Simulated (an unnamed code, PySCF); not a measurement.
# SiSbH4F: results and run times by method

SiSbH4F (SMILES [F][SbH][SiH3]) has 7 atoms, and is taken here as neutral and with spin multiplicity 1. A run at the CCSD(T)/def2-TZVPP level (179 basis functions) finished in 39 s in the unnamed code, on 4 threads of an Arm Neoverse V2.

Neighbour distances: Si–Sb 2.59 Å, Sb–F 1.93 Å, Sb–H 1.72 Å, Si–H 1.48 to 1.49 Å. Single points, run with the unnamed code. Settings: core potential. Each one ran with 4 threads of an Arm Neoverse V2.

| Method | Basis | Energy (hartree) | Correlation energy (hartree) | HOMO–LUMO gap (eV) | Dipole (D) | Wall time | Notes |
| --- | --- | --- | --- | --- | --- | --- | --- |
| LDA | def2-TZVPP (179 functions) | −629.86287 | – | 3.65 | – | 1.2 s |  |
| revPBE-D4 | def2-TZVPP (179 functions) | −632.02948 | – | 3.78 | – | 1.1 s |  |
| B97M-V | def2-TZVPP (179 functions) | −631.95248 | – | 4.13 | – | 4.5 s |  |
| r²SCAN-D4 | def2-TZVPP (179 functions) | −632.08791 | – | 4.19 | 2.31 | 2.8 s | also forces |
| CAM-B3LYP-D4 | def2-TZVPP (179 functions) | −632.03826 | – | 7.77 | – | 1.8 s |  |
| HSE06-D4 | def2-TZVPP (179 functions) | −631.83763 | – | 4.82 | – | 1.8 s |  |
| PBE0-D4 | def2-TZVPP (179 functions) | −631.85082 | – | 5.58 | – | 1.4 s |  |
| B2PLYP | def2-TZVPP (179 functions) | −631.67455 | – | – | – | 2.9 s | 10 frozen orbitals |
| MP2 | def2-QZVPP (329 functions) | −631.05050 | −1.00374 | – | – | 7.5 s | 10 frozen orbitals |
| RPA@PBE | def2-TZVPP (179 functions) | −631.11330 | −1.13777 | – | – | 2.8 s | 10 frozen orbitals |
| CCSD(T) | def2-TZVPP (179 functions) | −630.80208 | −0.77274 | – | – | 39 s | 10 frozen orbitals |

With matching settings and hardware, B2PLYP/def2-TZVPP took about 2.4 times as long as LDA/def2-TZVPP, RPA@PBE/def2-TZVPP about 2.3 times and CCSD(T)/def2-TZVPP about 32 times. No ratio to LDA/def2-TZVPP is drawn for r²SCAN-D4/def2-TZVPP or MP2/def2-QZVPP, since the runs differ in settings.

Neighbour distances: Si–Sb 2.59 Å, Sb–F 1.93 Å, Sb–H 1.72 Å, Si–H 1.48 to 1.49 Å. Single points, run with PySCF 2.14.0. Settings: def2-TZVPP (179 functions); core potential. Hardware for each run: 1 thread of an Intel Xeon 6975P-C (Granite Rapids).

| Method | Energy (hartree) | Correlation energy (hartree) | HOMO–LUMO gap (eV) | Dipole (D) | Notes |
| --- | --- | --- | --- | --- | --- |
| PBE-D4 | −631.81232 | – | 3.73 | 2.22 |  |
| r²SCAN-D4 | −632.08791 | – | 4.19 | 2.31 |  |
| B3LYP-D4 | −632.18106 | – | 5.17 | 2.43 |  |
| B2PLYP | −631.67455 | – | – | – | 10 frozen orbitals |
| MP2 | −630.75838 | −0.72904 | – | – | 10 frozen orbitals |

No ratio to PBE-D4 is drawn for the higher levels, since the runs differ in settings.

The CCSD(T)/def2-TZVPP run was launched with `dft run in.yaml --threads 4 --pin off --events-out ev --progress --plain --max-ram 10444MiB`.

Each time is the wall time of a single run on a host shared with other jobs, which makes it rough. The unnamed code was a development build of December 2026, and later builds may differ in speed. Unless noted, its times include a search for a lower state from other starts. The results hold for the settings shown, and need not be converged.
